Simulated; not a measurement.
# Timings for C6H18Br2P2Pd: PBE, PBE0 and more

C6H18Br2P2Pd has 29 atoms, and is taken here with a charge of +1 and with spin multiplicity 2. A run at the PBE0-D4/def2-SVP level (305 basis functions) needed 1.7 min, on 6 threads of an Intel Xeon at 2.5 GHz. Every run below took under five minutes.

Neighbour distances: Pd–Br 2.47 Å, Pd–P 2.33 Å, C–P 1.84 Å, C–H 1.11 Å. Single points, run with an electronic-structure code. Settings: def2-SVP (305 functions); unrestricted; no search from other starts; core potential. Each one ran with 6 threads of an Intel Xeon at 2.5 GHz.
- PBE-D4 (started from an earlier run): 56 s; energy −6195.91767 hartree
- r²SCAN-D4 (started from an earlier run): 68 s; energy −6197.14212 hartree
- PBE0-D4: 1.7 min; energy −6196.15901 hartree

No ratio to PBE-D4 is drawn for r²SCAN-D4 or PBE0-D4, because of different settings or a start from an earlier run.

The PBE0-D4 run was launched with `dft run in.yaml --threads 6 --pin off --events-out ev --progress --plain --max-ram 7833MiB`.

Each time is the wall time of a single run on a shared host, where other jobs can slow it. The program was a development build of December 2026, and later builds may differ in speed. The results hold for the settings shown, and need not be converged.
